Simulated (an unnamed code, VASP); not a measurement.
# How long does HSE06 take for ZnSnN2?

The system is a crystal of composition ZnSnN2. A run at the HSE06 level (8 atoms, 4×2×4 k mesh) took 58 s in the unnamed code, on one NVIDIA H100 GPU and 2 threads of an AMD EPYC 7R13 (Zen 3).

Cell: 8 atoms, space group Pmn2_1, edges of 3.395, 6.785 and 4.720 Å, angles of 90°, 13.59 Å³ per atom. Single points with forces and stress, computed with the unnamed code. Settings: no spin polarisation.
- PBE (plane waves to 420 eV with PAW; 8×4×6 mesh; also bands on a path): 18 s on 2 threads of an AMD EPYC 7R13 (Zen 3); no gap, pressure 4.7 GPa, largest force 0.180 eV/Å
- r²SCAN (plane waves to 500 eV with PAW; 6×4×4 mesh): 20 s on 2 threads of an Arm Neoverse V2; no gap, pressure 0.0 GPa, largest force 0.007 eV/Å
- HSE06 (plane waves to 420 eV with PAW; 4×2×4 mesh; also bands on a path): 58 s on one NVIDIA H100 GPU and 2 threads of an AMD EPYC 7R13 (Zen 3); gap 0.29 eV, pressure −0.6 GPa, largest force 0.368 eV/Å

No ratio to PBE is drawn for r²SCAN or HSE06, since the runs differ in hardware and settings.

Starting cell: 8 atoms, space group Pmn2_1, edges of 3.390, 6.760 and 4.710 Å, angles of 90°, 13.49 Å³ per atom. Relaxation of cell and atoms, run with VASP 6.6.1. Settings: plane waves to 660 eV with PAW (N, Sn_d, Zn); an 8×4×6 k mesh; no spin polarisation; r²SCAN+rVV10. Result: relaxed volume 13.52 Å³/atom, no gap.

r²SCAN+rVV10 includes a first relaxation with PBE.

Each step of the r²SCAN+rVV10 run was launched with `mpirun -np 1 vasp_std > vasp.out`.

Each time is the wall time of a single run on a shared host, where other jobs can slow it. Other jobs may have used the GPU too. The times of the unnamed code are those of a development build of December 2026. Gaps are read on the k mesh, which can miss the band edges. Results belong to these settings; their convergence is not shown here.
